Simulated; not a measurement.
# The cost of calculations on Li2Cr2O7

The system is a periodic cell of composition Li2Cr2O7. A run at the r²SCAN level (22 atoms, 5×5×3 k mesh) needed 2.4 min, on 1 thread of an Arm Neoverse V1. Every run below took under five minutes.

Cell: 22 atoms, space group C2/c, edges of 5.521, 5.521 and 9.956 Å, angles of 104.3°, 104.3° and 95.9°, 12.75 Å³ per atom. Single points with forces, stress, populations and field gradients, run with an electronic-structure code. Settings: a 5×5×3 k mesh; no spin polarisation. Each one ran with 1 thread of an Arm Neoverse V1.
- PBE (plane waves to 420 eV with PAW): 71 s; gap 2.35 eV, pressure 3.1 GPa, largest force 0.137 eV/Å
- r²SCAN (plane waves to 500 eV with PAW): 2.4 min; gap 2.60 eV, pressure −1.3 GPa, largest force 0.532 eV/Å

No ratio is drawn from the two times, since the runs differ in settings.

The r²SCAN run was launched with `dft run input.yaml --threads 1 --pin off --max-ram 2560MiB --backend cpu --events-out ev --progress --plain --runs-dir out`.

Times are wall-clock times, each measured once on a host shared with other jobs, which makes it rough. The program was a development build of December 2026, and later builds may differ in speed. Gaps are read on the k mesh, which can miss the band edges. Results belong to these settings; their convergence is not shown here.
